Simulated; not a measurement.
# In10Ga14N24: results and run times by method

The system is an interface cell of composition In10Ga14N24. A run at the HSE06+SOC level (48 atoms, 3×4×1 k mesh) needed 3.3 min, on one NVIDIA GB200 GPU and 8 threads of an Arm Neoverse V2. Every run below took under five minutes.

Cell: 48 atoms, edges of 5.186, 3.183 and 36.067 Å, angles of 90°. Single point with forces, populations and analysis of states, run with an electronic-structure code. Settings: plane waves to 420 eV with PAW; a 3×4×1 k mesh; noncollinear spin. HSE06+SOC took 3.3 min on one NVIDIA GB200 GPU and 8 threads of an Arm Neoverse V2. Result: gap 1.06 eV, largest force 0.153 eV/Å.

Another structure of this composition, at the start: 48 atoms, edges of 5.186, 3.183 and 35.760 Å, angles of 90°. Relaxation of the atoms and part of the cell, run with an electronic-structure code. Further output: populations. Settings: plane waves to 420 eV with PAW; a 4×6×1 k mesh; no spin polarisation. PBEsol took 10 s on one NVIDIA GB200 GPU and 8 threads of an Arm Neoverse V2. Result: gap 0.07 eV.

The HSE06+SOC run was launched with `dft run in.yaml --threads 8 --pin off --max-ram 118750MiB --runs-dir r --events-out ev --progress --plain --backend cuda --devices 0, --max-vram 170GiB`.

Each time is the wall time of a single run on a shared host, where other jobs can slow it. Other jobs may have used the GPU too. The times of the program are those of a development build of December 2026. With spin, its times can include a search for a lower state. Gaps lie between the cell's highest filled and lowest empty level on the k mesh. The results hold for the settings shown, and need not be converged.
